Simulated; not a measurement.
# What PBE and HSE06 cost for EuZnGe

The system is a crystal of composition EuZnGe. A run at the HSE06-D3(BJ) level (3 atoms, 6×6×4 k mesh) took 87 s, on 4 threads of an Arm Neoverse V2, building on an earlier run. Every run below took under five minutes.

Cell: 3 atoms, space group P-6m2, edges of 4.278, 4.278 and 4.500 Å, angles of 90°, 90° and 120°, 23.78 Å³ per atom. Single points with forces, stress and populations, run with an electronic-structure code. Settings: plane waves to 420 eV with PAW; a 6×6×4 k mesh; spin-polarised. Each one ran with 4 threads of an Arm Neoverse V2.
- PBE (also fields on a grid): 4.9 s; no gap, pressure −1.0 GPa, net moment 7.04 μB
- HF (started from an earlier run; also DOS): 3.2 min; gap 2.83 eV, pressure 10.5 GPa, net moment 7.00 μB
- HSE06-D3(BJ) (started from an earlier run; also DOS): 87 s; no gap, pressure −2.3 GPa, net moment 7.11 μB

No ratio to PBE is drawn for HSE06-D3(BJ), since the runs differ in settings.

The starting cell is the same as above. Relaxations at fixed volume, run with an electronic-structure code. Further output: populations. Settings: a 6×6×6 k mesh; spin-polarised; started from an earlier run. Each one ran with 4 threads of an Arm Neoverse V1.
- PBEsol+U (plane waves to 420 eV with PAW; U = 6 eV on Eu): 13 s; no gap, net moment 7.13 μB
- r²SCAN+U (plane waves to 500 eV with PAW; U = 4 eV on Eu): 36 s; no gap, net moment 7.12 μB

No cost ratio is given, since the runs differ in settings.

The HSE06-D3(BJ) run was launched with `dft run input.yaml --threads 4 --pin off --max-ram 6144MiB --backend cpu --events-out ev --progress --plain --runs-dir out`.

Each time is the wall time of a single run on a host shared with other jobs, which makes it rough. The times of the program are those of a development build of December 2026. With spin, its times can include a search for a lower state. Gaps are read on the k mesh, which can miss the band edges. The results hold for the settings shown, and need not be converged.
